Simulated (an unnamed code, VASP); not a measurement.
# Timings for YbPO4: PBE and r²SCAN

The system is a crystal of composition YbPO4. A run at the r²SCAN level (12 atoms, 4×4×4 k mesh) finished in 27 min in VASP, with 1 MPI rank on an AMD EPYC 7R43 (Zen 3).

Starting cell: 12 atoms, space group I4_1/a, edges of 6.073 Å, angles of 136.6°, 136.6° and 63.1°, 8.70 Å³ per atom. Relaxation of cell and atoms, run with the unnamed code. Further output: populations. Settings: plane waves to 420 eV with PAW; a 6×6×6 k mesh; spin-polarised; PBE. Result: relaxed volume 11.07 Å³/atom, no gap, net moment 2.00 μB.

Another cell: 12 atoms, space group I4_1/a, edges of 4.808, 4.808 and 6.502 Å, angles of 68.3°, 68.3° and 90°, 10.68 Å³ per atom. Single point with forces and stress, computed with VASP 6.6.1. Settings: plane waves to 520 eV with PAW (O, P, Yb); a 4×4×4 k mesh; no spin polarisation. r²SCAN took 27 min with 1 MPI rank on an AMD EPYC 7R43 (Zen 3). Result: no gap, pressure −0.6 GPa, largest force 0.132 eV/Å.

The time of r²SCAN includes a first step with PBE, which took 4.5 min. A busy host probably lengthened the run of r²SCAN.

Each step of the r²SCAN run was launched with `mpirun -np 1 vasp_std > vasp.out`.

Times are wall-clock times, each measured once on a host shared with other jobs, which makes it rough. The unnamed code was a development build of December 2026. The results hold for the settings shown, and need not be converged.
